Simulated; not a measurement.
# C4H3Li: results and run times by method

C4H3Li (SMILES [Li][C]#CC=C) has 8 atoms, and is taken here as neutral and with spin multiplicity 3, which need not be its ground state. A run at the PBE0/def2-TZVPD level (192 basis functions) took 55 s, on 2 threads of an Intel Xeon at 2.5 GHz (Skylake/Cascade Lake). Every run below took under a minute.

Neighbour distances: C–C 1.23 to 1.42 Å, Li–C 1.88 Å, C–H 1.08 to 1.09 Å. Single point, computed with an electronic-structure code. Settings: def2-TZVPD (192 functions); unrestricted. PBE0 took 55 s on 2 threads of an Intel Xeon at 2.5 GHz (Skylake/Cascade Lake). Result: energy −161.39180 hartree.

Another geometry was used too. Neighbour distances: C–C 1.22 to 1.42 Å, Li–C 1.85 Å, C–H 1.08 to 1.09 Å. Single point, computed with an electronic-structure code. Settings: def2-SVP (80 functions); unrestricted; no search from other starts. r²SCAN-D4 took 6.9 s on 2 threads of an Intel Xeon at 2.5 GHz (Skylake/Cascade Lake). Result: energy −161.32516 hartree.

The PBE0/def2-TZVPD run was launched with `dft run input.yaml --threads 2 --pin off --max-ram 4350MiB --events-out events.jsonl --progress --plain --runs-dir runs`.

Times are wall-clock times, each measured once on a host shared with other jobs, which makes it rough. The times of the program are those of a development build of December 2026. Unless noted, its times include a search for a lower state from other starts. The results hold for the settings shown, and need not be converged.
